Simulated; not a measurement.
# The cost of calculations on CHAlNNa

CHAlNNa has 5 atoms, and is taken here as neutral and with spin multiplicity 1. A run at the CCSD(T)/def2-TZVPP level (150 basis functions) finished in 68 s, on 1 thread of an Intel Xeon at 2.5 GHz (Skylake/Cascade Lake). Every run below took under five minutes.

Neighbour distances include: Na–Al 2.86 Å, Al–N 1.98 Å, Na–N 2.55 Å, Na–C 2.63 Å. Single points, run with an electronic-structure code. Each run used 1 thread of an Intel Xeon at 2.5 GHz (Skylake/Cascade Lake).

| Method | Basis | Energy (hartree) | Correlation energy (hartree) | HOMO–LUMO gap (eV) | Dipole (D) | Wall time | Notes |
| --- | --- | --- | --- | --- | --- | --- | --- |
| PBE0 | def2-TZVPD (161 functions) | −497.87902 | – | 3.42 | 6.15 | 12 s | also forces |
| CCSD(T) | def2-TZVPP (150 functions) | −497.33869 | −0.62079 | – | – | 68 s | 8 frozen orbitals |

No cost ratio is given, since the runs differ in settings.

Another geometry was used too. Neighbour distances include: Na–Al 2.70 Å, Al–N 1.87 Å, Na–N 2.81 Å, Na–C 2.67 Å. Single point, run with an electronic-structure code. Settings: def2-SVP (66 functions); no search from other starts. r²SCAN-D4 took 3.3 s on 1 thread of an Intel Xeon at 2.5 GHz (Skylake/Cascade Lake). Result: energy −497.83696 hartree.

The CCSD(T)/def2-TZVPP run was launched with `dft run input.yaml --threads 1 --pin off --max-ram 2610MiB --events-out events.jsonl --progress --plain --runs-dir runs`.

Each time is the wall time of a single run on a host shared with other jobs, which makes it rough. The program was a development build of December 2026, and later builds may differ in speed. Unless noted, its times include a search for a lower state from other starts. Results belong to these settings; their convergence is not shown here.
